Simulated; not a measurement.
# How long does r²SCAN take for GaAlSiAsH?

GaAlSiAsH has 5 atoms, and is taken here as neutral and with spin multiplicity 1. A run at the r²SCAN-D4/def2-SVP level (105 basis functions) finished in 2.0 s, on 1 thread of an Intel Xeon 6975P-C (Granite Rapids). Every run below took under ten seconds.

Neighbour distances include: Si–As 2.22 Å, Al–As 2.43 Å, Ga–Si 2.69 Å, Ga–Al 2.79 Å. Single points, run with an electronic-structure code. Each one ran with 1 thread of an Intel Xeon 6975P-C (Granite Rapids).

| Method | Basis | Energy (hartree) | HOMO–LUMO gap (eV) | Wall time | Notes |
| --- | --- | --- | --- | --- | --- |
| r²SCAN-D4 | def2-SVP (105 functions) | −4692.47092 | 1.81 | 2.0 s | no search from other starts |
| HF | STO-3G (55 functions) | −4635.20194 | – | 2.9 s |  |

No ratio is drawn from the two times, since the runs differ in settings.

The r²SCAN-D4/def2-SVP run was launched with `dft run input.yaml --threads 1 --pin off --max-ram 2610MiB --events-out events.jsonl --progress --plain --runs-dir runs`.

Each time is the wall time of a single run on a host shared with other jobs, which makes it rough. The times of the program are those of a development build of December 2026. Unless noted, its times include a search for a lower state from other starts. The results hold for the settings shown, and need not be converged.
